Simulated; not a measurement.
# CB8 at 3 levels of theory: results, times and hardware

CB8 has 9 atoms, and is taken here as neutral and with spin multiplicity 3, which need not be its ground state. A run at the PBE0-D4/def2-TZVP level (279 basis functions) needed 13 s, on one NVIDIA H100 GPU and 2 threads of an AMD EPYC 7R13 (Zen 3).

Neighbour distances: B–C 1.40 to 1.73 Å, B–B 1.52 to 2.09 Å. Single points, run with an electronic-structure code. Settings: def2-TZVP (279 functions); unrestricted; no search from other starts. Each one ran with one NVIDIA H100 GPU and 2 threads of an AMD EPYC 7R13 (Zen 3).
- PBE-D4 (started from an earlier run): 11 s; energy −236.30789 hartree
- r²SCAN-D4 (started from an earlier run): 14 s; energy −236.50874 hartree
- PBE0-D4: 13 s; energy −236.33066 hartree

No ratio to PBE-D4 is drawn for r²SCAN-D4 or PBE0-D4, because of different settings or a start from an earlier run.

The PBE0-D4 run was launched with `dft run in.yaml --threads 2 --pin off --events-out ev --progress --plain --max-ram 32768MiB --backend cuda --devices 0, --max-vram 18GiB`.

Each time is the wall time of a single run on a host shared with other jobs, which makes it rough. Other jobs may have used the GPU too. The times of the program are those of a development build of December 2026. The results hold for the settings shown, and need not be converged.
